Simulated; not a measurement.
How long does CCSD(T) take for C5H7ClF?

C5H7ClF (SMILES CC=C[C+](Cl)CF) has 14 atoms, and is taken here with a charge of +1 and with spin multiplicity 1. A run at the CCSD(T)/def2-SVP level (137 basis functions) needed 30 s, on 4 threads of an Arm Neoverse V1. Every run below took under a minute.

Neighbour distances: C–Cl 1.69 Å, C–F 1.36 Å, C–C 1.40 to 1.50 Å, C–H 1.10 to 1.12 Å. Single points, run with an electronic-structure code. Hardware for each run: 4 threads of an Arm Neoverse V1.

Method   Basis                       Energy (hartree)  Correlation energy (hartree)  Wall time  Notes
MP2      def2-TZVPP (326 functions)  −753.40256        −1.23160                      12 s       11 frozen orbitals
CCSD(T)  def2-SVP (137 functions)    −752.74670        −1.07340                      30 s       11 frozen orbitals

No ratio is drawn from the two times, since the runs differ in settings.

Another geometry was used too. Neighbour distances: C–Cl 1.67 Å, C–F 1.35 Å, C–C 1.38 to 1.49 Å, C–H 1.09 to 1.10 Å. Single point, run with an electronic-structure code. Settings: def2-SVP (137 functions); no search from other starts. r²SCAN-D4 took 2.2 s on 4 threads of an Arm Neoverse V1. Result: energy −753.90710 hartree.

The CCSD(T)/def2-SVP run was launched with:
    dft run input.yaml --threads 4 --pin off --max-ram 7830MiB --events-out events.jsonl --progress --plain --runs-dir runs

Times are wall-clock times, each measured once on a host shared with other jobs, which makes it rough. The program was a development build of December 2026, and later builds may differ in speed. Unless noted, its times include a search for a lower state from other starts. The results hold for the settings shown, and need not be converged.
